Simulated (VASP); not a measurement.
GdRh3B: results and run times by method

The system is a crystal of composition GdRh3B. A relaxation of cell and atoms at the r²SCAN level (5 atoms, 8×8×8 k mesh) finished in 87 min in VASP, with 1 MPI rank on an Intel Xeon.

Starting cell: 5 atoms, space group Pm-3m, edges of 4.183 Å, angles of 90°, 14.64 Å³ per atom. Relaxations of cell and atoms, computed with VASP 6.6.1. Further output: populations. Settings: spin-polarised.

Method    Basis                       k mesh    Relaxed volume (Å³/atom)  Gap (eV)  Net moment (μB)  Wall time  Hardware                                 Notes
LDA+U     PAW (B, Gd, Rh_pv), 600 eV  8×8×8     14.18                     none      6.96             13 min     1 MPI rank, Intel Xeon (Emerald Rapids)  U = 6 eV on Gd
PBEsol+U  PAW (B, Gd, Rh_pv), 600 eV  12×12×12  14.48                     none      6.92             28 min     1 MPI rank, Intel Xeon (Emerald Rapids)  U = 6 eV on Gd
r²SCAN    PAW (B, Gd, Rh_pv), 800 eV  8×8×8     14.78                     none      6.35             87 min     1 MPI rank, Intel Xeon

No ratio to LDA+U is drawn for r²SCAN, since the runs differ in hardware and settings. The time of r²SCAN includes a first relaxation with PBE, which took 43 min.

Each step of the r²SCAN run was launched with:
    mpirun -np 1 vasp_std > vasp.out

Times are wall-clock times, each measured once on a shared host, where other jobs can slow it. Results belong to these settings; their convergence is not shown here.
